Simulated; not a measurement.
# How long does r²SCAN take for TaSbN2?

The system is a crystal of composition TaSbN2. A relaxation of cell and atoms at the r²SCAN level (12 atoms, 6×6×6 k mesh) took 5.4 min, on 2 threads of an Intel Xeon 6975P-C (Granite Rapids). Every run below took under ten minutes.

Starting cell: 12 atoms, space group P31m, edges of 5.505, 5.505 and 6.158 Å, angles of 90°, 90° and 120°, 13.47 Å³ per atom. Relaxation of cell and atoms, run with an electronic-structure code. Settings: plane waves to 500 eV with PAW; a 6×6×6 k mesh; no spin polarisation. r²SCAN took 5.4 min on 2 threads of an Intel Xeon 6975P-C (Granite Rapids). Result: relaxed volume 15.04 Å³/atom, no gap.

Starting cell: 12 atoms, space group P-6, edges of 5.501, 5.501 and 6.045 Å, angles of 90°, 90° and 120°, 13.20 Å³ per atom. Relaxation of cell and atoms, computed with an electronic-structure code. Settings: plane waves to 420 eV with PAW; a 6×6×6 k mesh; no spin polarisation. PBEsol took 2.6 min on 2 threads of an Intel Xeon Platinum 8259CL (Cascade Lake). Result: relaxed volume 13.63 Å³/atom, no gap.

The r²SCAN run was launched with `dft run input.yaml --threads 2 --pin off --max-ram 5120MiB --backend cpu --events-out ev --progress --plain --runs-dir out`.

Times are wall-clock times, each measured once on a shared host, where other jobs can slow it. The program was a development build of December 2026, and later builds may differ in speed. The results hold for the settings shown, and need not be converged.
